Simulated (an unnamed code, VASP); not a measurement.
# What PBE and HSE06 cost for GaP

The system is a slab of composition GaP. A run at the HSE06 level (2 atoms, 6×6×1 k mesh) took 37 s in the unnamed code, on one NVIDIA H100 GPU and 2 threads of an AMD EPYC 7R13 (Zen 3).

Cell: 2 atoms, edges of 3.869, 3.869 and 24.600 Å, angles of 90°, 90° and 120°. Single points with forces, stress and bands on a path, computed with the unnamed code. Settings: no spin polarisation.

| Method | Basis | k mesh | Gap (eV) | Largest force (eV/Å) | Wall time | Hardware |
| --- | --- | --- | --- | --- | --- | --- |
| PBE | PAW, 420 eV | 12×12×1 | 1.69 | 0.120 | 6.3 s | 2 threads, Intel Xeon Platinum 8259CL (Cascade Lake) |
| r²SCAN | PAW, 500 eV | 12×12×1 | 2.19 | 0.002 | 16 s | 2 threads, Intel Xeon Platinum 8259CL (Cascade Lake) |
| HSE06 | PAW, 420 eV | 6×6×1 | 2.68 | 0.001 | 37 s | 1 × NVIDIA H100 + 2 threads, AMD EPYC 7R13 (Zen 3) |
| PBE0 | PAW, 420 eV | 6×6×1 | 3.36 | 0.010 | 16 s | 1 × NVIDIA H100 + 2 threads, AMD EPYC 7R13 (Zen 3) |

No ratio to PBE is drawn for r²SCAN, HSE06 or PBE0, since the runs differ in hardware or settings.

Another structure of this composition, at the start: 2 atoms, edges of 3.896, 3.896 and 24.600 Å, angles of 90°, 90° and 120°. Relaxations of the atoms and part of the cell, computed with the unnamed code. Settings: a 12×12×1 k mesh; no spin polarisation. Each one ran with one NVIDIA H100 GPU and 2 threads of an AMD EPYC 7R13 (Zen 3).

| Method | Basis | Gap (eV) | Wall time |
| --- | --- | --- | --- |
| LDA | PAW, 420 eV | 1.84 | 6.0 s |
| r²SCAN | PAW, 500 eV | 2.19 | 9.9 s |

No ratio is drawn from the two times, since the runs differ in settings.

Cell: 2 atoms, edges of 3.869, 3.869 and 24.600 Å, angles of 90°, 90° and 120°. Single points with forces, stress and fields on a grid, computed with VASP 6.6.1. Settings: a 6×6×1 k mesh; no spin polarisation.

| Method | Basis | Gap (eV) | Largest force (eV/Å) |
| --- | --- | --- | --- |
| LDA | PAW (Ga_d, P), 520 eV | 1.51 | 0.017 |
| r²SCAN | PAW (Ga_d, P), 520 eV | 2.17 | 0.003 |
| HSE06 | PAW (Ga_d, P), 400 eV | 2.68 | 0.001 |

The gap is 0.66 eV wider with r²SCAN than with LDA.

The starting cell is the same as just above. Relaxation of the atoms and part of the cell, computed with the unnamed code. Settings: plane waves to 420 eV with PAW; a 6×6×1 k mesh; no spin polarisation. HSE06 took 64 s on one NVIDIA H100 GPU and 2 threads of an AMD EPYC 7R13 (Zen 3). Result: gap 2.55 eV.

Each step of the HSE06 (VASP) run was launched with `mpirun -np 1 vasp_std > vasp.out`.

Times are wall-clock times, each measured once on a shared host, where other jobs can slow it. Other jobs may have used the GPU too. The times of the unnamed code are those of a development build of December 2026. Gaps lie between the cell's highest filled and lowest empty level on the k mesh. Results belong to these settings; their convergence is not shown here.
